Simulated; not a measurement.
# SiH2OClF at 2 levels of theory: results, times and hardware

SiH2OClF (SMILES Cl.O=[SiH]F) has 6 atoms, and is taken here as neutral and with spin multiplicity 1. A run at the r²SCAN-D4/def2-SVP level (74 basis functions) needed 1.8 s, on 2 threads of an Intel Xeon at 2.5 GHz (Skylake/Cascade Lake). Every run below took under ten seconds.

Neighbour distances: Si–F 1.60 Å, Si–O 1.50 Å, Cl–H 1.28 Å, Si–H 1.44 Å. No bond of normal length joins HCl and SiHOF, which come within 2.78 Å. Single points, computed with an electronic-structure code. Hardware for each run: 2 threads of an Intel Xeon at 2.5 GHz (Skylake/Cascade Lake).
- r²SCAN-D4 (def2-SVP, 74 functions; no search from other starts): 1.8 s; energy −925.50571 hartree
- HF (STO-3G, 30 functions): 0.33 s; energy −913.12568 hartree

No ratio is drawn from the two times, since the runs differ in settings.

The r²SCAN-D4/def2-SVP run was launched with `dft run input.yaml --threads 2 --pin off --max-ram 4350MiB --events-out events.jsonl --progress --plain --runs-dir runs`.

Each time is the wall time of a single run on a host shared with other jobs, which makes it rough. The program was a development build of December 2026, and later builds may differ in speed. Unless noted, its times include a search for a lower state from other starts. The results hold for the settings shown, and need not be converged.
